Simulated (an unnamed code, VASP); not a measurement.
Timings for K2PbS2O8: PBE, HSE06 and more

The system is a crystal of composition K2PbS2O8. A run at the HSE06 level (13 atoms, 4×4×4 k mesh) needed 3.2 min in the unnamed code, on 4 threads of an AMD EPYC 9R14 (Zen 4).

Cell: 13 atoms, space group R-3m, edges of 7.635 Å, angles of 42.2°, 13.97 Å³ per atom. Single points with forces, stress, DOS, Bader charges, populations and fields on a grid, run with the unnamed code. Settings: no spin polarisation. Each one ran with 4 threads of an AMD EPYC 9R14 (Zen 4).

Method  Basis                         k mesh  Gap (eV)  Pressure (GPa)  Largest force (eV/Å)  Wall time  Notes
r²SCAN  PAW (an earlier set), 500 eV  6×6×6   5.16      0.0             0.002                 40 s       also bands on a path
HSE06   PAW (an earlier set), 420 eV  4×4×4   6.13      −0.2            0.497                 3.2 min    also bands on a path
PBE0    PAW (an earlier set), 420 eV  4×4×4   6.87      −0.3            0.495                 90 s

No ratio to r²SCAN is drawn for HSE06 or PBE0, since the runs differ in settings.

Another cell: 13 atoms, space group R-3m, edges of 7.785 Å, angles of 42.1°, 14.76 Å³ per atom. Single points with forces, stress and field gradients, run with VASP 6.6.1. Settings: plane waves to 520 eV with PAW (K_sv, O, Pb_d, S); a 5×5×5 k mesh; no spin polarisation.

Method  Gap (eV)  Pressure (GPa)  Largest force (eV/Å)
PBE     4.50      0.1             0.065
r²SCAN  5.02      −4.3            0.650

The gap is 0.52 eV wider with r²SCAN than with PBE.

Starting cell: 13 atoms, space group R-3m, edges of 7.645 Å, angles of 42.1°, 14.00 Å³ per atom. Relaxation of cell and atoms, run with the unnamed code. Settings: plane waves to 500 eV with PAW (an earlier set); a 4×4×4 k mesh; no spin polarisation. r²SCAN took 32 s on 4 threads of an AMD EPYC 9R14 (Zen 4). Result: relaxed volume 13.97 Å³/atom, gap 5.19 eV.

The HSE06 run was launched with:
    dft run input.yaml --threads 4 --pin off --max-ram 10240MiB --backend cpu --events-out ev --progress --plain --runs-dir out

Times are wall-clock times, each measured once on a shared host, where other jobs can slow it. The unnamed code was a development build of December 2026, and later builds may differ in speed. Gaps are read on the k mesh, which can miss the band edges. The results hold for the settings shown, and need not be converged.
